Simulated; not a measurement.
# Timings for C4H8OSeSi: HF and r²SCAN

C4H8OSeSi (SMILES [SiH3]OC=C1CC[Se]1) has 15 atoms, and is taken here as neutral and with spin multiplicity 1. A run at the r²SCAN-D4/def2-SVP level (160 basis functions) needed 2.5 s, on 4 threads of an Arm Neoverse V1. Every run below took under ten seconds.

Neighbour distances include: C–Se 1.92 to 1.99 Å, Si–O 1.63 Å, C–O 1.34 Å, C–C 1.33 to 1.53 Å. Single points, run with an electronic-structure code. Hardware for each run: 4 threads of an Arm Neoverse V1.
- r²SCAN-D4 (def2-SVP, 160 functions; no search from other starts): 2.5 s; energy −2922.75840 hartree
- HF (STO-3G, 60 functions): 0.32 s; energy −2887.25698 hartree

No ratio is drawn from the two times, since the runs differ in settings.

The r²SCAN-D4/def2-SVP run was launched with `dft run input.yaml --threads 4 --pin off --max-ram 7830MiB --events-out events.jsonl --progress --plain --runs-dir runs`.

Each time is the wall time of a single run on a host shared with other jobs, which makes it rough. The program was a development build of December 2026, and later builds may differ in speed. Unless noted, its times include a search for a lower state from other starts. Results belong to these settings; their convergence is not shown here.
